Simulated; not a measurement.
# C2H6ClGeN: results and run times by method

C2H6ClGeN (SMILES [CH3][GeH2][C](=N)Cl) has 11 atoms, and is taken here as neutral and with spin multiplicity 3, which need not be its ground state. A run at the r²SCAN-D3(BJ)-ATM/aug-cc-pVDZ level (186 basis functions) took 21 s, on 4 threads of an Arm Neoverse V2. Every run below took under a minute.

Neighbour distances include: Ge–C 1.94 to 1.98 Å, C–Cl 1.76 Å, C–N 1.25 Å, Ge–H 1.54 Å. Single points, computed with an electronic-structure code. Each run used 4 threads of an Arm Neoverse V2.
- wPBEh (def2-mTZVP, 133 functions; restricted open-shell; no search from other starts; also forces): 3.5 s; energy −2671.08498 hartree, dipole 2.79 D
- r²SCAN-D3(BJ)-ATM (aug-cc-pVDZ, 186 functions; unrestricted): 21 s; energy −2671.48424 hartree

No ratio is drawn from the two times, since the runs differ in settings.

The r²SCAN-D3(BJ)-ATM/aug-cc-pVDZ run was launched with `dft run in.yaml --threads 4 --pin off --events-out ev --progress --plain --max-ram 10444MiB`.

Times are wall-clock times, each measured once on a host shared with other jobs, which makes it rough. The program was a development build of December 2026, and later builds may differ in speed. Unless noted, its times include a search for a lower state from other starts. The results hold for the settings shown, and need not be converged.
